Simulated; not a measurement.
# What HF and r²SCAN cost for CH4ClGe

CH4ClGe (SMILES Cl[CH][GeH3]) has 7 atoms, and is taken here as neutral and with spin multiplicity 2. A run at the r²SCAN-D4/def2-SVP level (84 basis functions) needed 11 s, on 1 thread of an Intel Xeon at 2.5 GHz (Skylake/Cascade Lake). Every run below took under a minute.

Neighbour distances: Ge–C 1.91 Å, C–Cl 1.69 Å, Ge–H 1.49 to 1.50 Å, C–H 1.08 Å. Single points, computed with an electronic-structure code. Settings: unrestricted. Each run used 1 thread of an Intel Xeon at 2.5 GHz (Skylake/Cascade Lake).

| Method | Basis | Energy (hartree) | Wall time | Notes |
| --- | --- | --- | --- | --- |
| r²SCAN-D4 | def2-SVP (84 functions) | −2577.14788 | 11 s | no search from other starts |
| HF | STO-3G (36 functions) | −2546.03410 | 2.1 s |  |

No cost ratio is given, since the runs differ in settings. A busy host probably lengthened the runs of r²SCAN-D4/def2-SVP and HF/STO-3G.

The r²SCAN-D4/def2-SVP run was launched with `dft run input.yaml --threads 1 --pin off --max-ram 2610MiB --events-out events.jsonl --progress --plain --runs-dir runs`.

Times are wall-clock times, each measured once on a shared host, where other jobs can slow it. The program was a development build of December 2026, and later builds may differ in speed. Unless noted, its times include a search for a lower state from other starts. Results belong to these settings; their convergence is not shown here.
